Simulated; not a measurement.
# What PBE and full CI cost for GaAlH

GaAlH has 3 atoms, and is taken here with a charge of +1 and with spin multiplicity 3, which need not be its ground state. A run at the full CI/cc-pVDZ level (50 basis functions) took 4.2 s, on one NVIDIA H100 GPU and 2 threads of an AMD EPYC 7R13 (Zen 3).

Neighbour distances: Ga–Al 2.34 Å, Al–H 1.58 Å. Single points, run with an electronic-structure code.

| Method | Basis | Energy (hartree) | Correlation energy (hartree) | Wall time | Hardware | Notes |
| --- | --- | --- | --- | --- | --- | --- |
| PBE | cc-pVTZ (91 functions) | −2167.14947 | – | 3.3 s | 1 thread, Arm Neoverse V1 | unrestricted |
| revPBE | cc-pVTZ (91 functions) | −2167.39281 | – | 3.5 s | 1 thread, Arm Neoverse V1 | unrestricted |
| r²SCAN | cc-pVTZ (91 functions) | −2167.53805 | – | 9.5 s | 1 thread, Arm Neoverse V1 | unrestricted; also forces |
| HF | cc-pVTZ (91 functions) | −2165.49745 | – | 1.6 s | 1 thread, Arm Neoverse V1 | unrestricted |
| B3LYP | cc-pVTZ (91 functions) | −2167.65086 | – | 4.3 s | 1 thread, Arm Neoverse V1 | unrestricted |
| r²SCAN0 | cc-pVTZ (91 functions) | −2167.50926 | – | 7.5 s | 1 thread, Arm Neoverse V1 | unrestricted |
| ωB97M-V | cc-pVTZ (91 functions) | −2167.45266 | – | 16 s | 1 thread, Arm Neoverse V1 | unrestricted; also forces |
| B2PLYP | cc-pVTZ (91 functions) | −2167.04784 | – | 4.5 s | 1 thread, Arm Neoverse V1 | 19 frozen orbitals; unrestricted |
| MP2 | 6-31G (44 functions) | −2165.12907 | −0.04101 | 0.93 s | 1 thread, Arm Neoverse V2 | 19 frozen orbitals; restricted open-shell |
| RPA@PBE | cc-pVTZ (91 functions) | −2165.67673 | −0.21290 | 4.8 s | 1 thread, Arm Neoverse V1 | 19 frozen orbitals; unrestricted |
| SC-NEVPT2(4,10) | 6-31G (44 functions) | −2165.14102 | – | 6.0 s | 1 thread, Arm Neoverse V1 | frozen core; restricted open-shell; no search from other starts; also forces |
| CCSD(T) | cc-pVTZ (91 functions) | −2165.60506 | −0.10762 | 17 s | 1 thread, Arm Neoverse V1 | 19 frozen orbitals; unrestricted; also forces |
| CCSDT(Q) | cc-pVTZ (91 functions) | −2165.60629 | −0.10884 | 75 s | 1 thread, Arm Neoverse V1 | 19 frozen orbitals; unrestricted |
| CCSDTQ | cc-pVDZ (50 functions) | −2165.51296 | −0.09480 | 7.0 s | 1 × NVIDIA H100 + 2 threads, AMD EPYC 7R13 (Zen 3) | 19 frozen orbitals; unrestricted |
| full CI | cc-pVDZ (50 functions) | −2165.51258 | – | 4.2 s | 1 × NVIDIA H100 + 2 threads, AMD EPYC 7R13 (Zen 3) | 19 frozen orbitals; restricted open-shell |

No ratio to PBE/cc-pVTZ is drawn for the higher levels, because of different hardware or settings or searches for a lower state. CCSDT(Q)/cc-pVTZ lies 1.23 millihartree below CCSD(T)/cc-pVTZ.

The full CI/cc-pVDZ run was launched with `dft run in.yaml --threads 2 --pin off --events-out ev --progress --plain --max-ram 24576MiB --backend cuda --devices 0, --max-vram 18GiB`.

Times are wall-clock times, each measured once on a shared host, where other jobs can slow it. Other jobs may have used the GPU too. The program was a development build of December 2026, and later builds may differ in speed. Unless noted, its times include a search for a lower state from other starts. The results hold for the settings shown, and need not be converged.
